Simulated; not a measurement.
# What PBE and r²SCAN cost for ZrVSi

The system is a crystal of composition ZrVSi. A relaxation of cell and atoms at the r²SCAN level (6 atoms, 6×6×4 k mesh) needed 2.1 min, on 1 thread of an Arm Neoverse V1. Every run below took under five minutes.

Starting cell: 6 atoms, space group P4/nmm, edges of 3.695, 3.695 and 7.212 Å, angles of 90°, 16.41 Å³ per atom. Relaxations of cell and atoms, computed with an electronic-structure code. Settings: a 6×6×4 k mesh; no spin polarisation. Hardware for each run: 1 thread of an Arm Neoverse V1.
- PBE (plane waves to 420 eV with PAW): 39 s; relaxed volume 16.41 Å³/atom, no gap
- PBEsol (plane waves to 420 eV with PAW): 42 s; relaxed volume 15.95 Å³/atom, no gap
- r²SCAN (plane waves to 500 eV with PAW): 2.1 min; relaxed volume 16.33 Å³/atom, no gap

No ratio to PBE is drawn for r²SCAN, since the runs differ in settings.

The r²SCAN run was launched with `dft run input.yaml --threads 1 --pin off --max-ram 2560MiB --backend cpu --events-out ev --progress --plain --runs-dir out`.

Times are wall-clock times, each measured once on a host shared with other jobs, which makes it rough. The times of the program are those of a development build of December 2026. The results hold for the settings shown, and need not be converged.
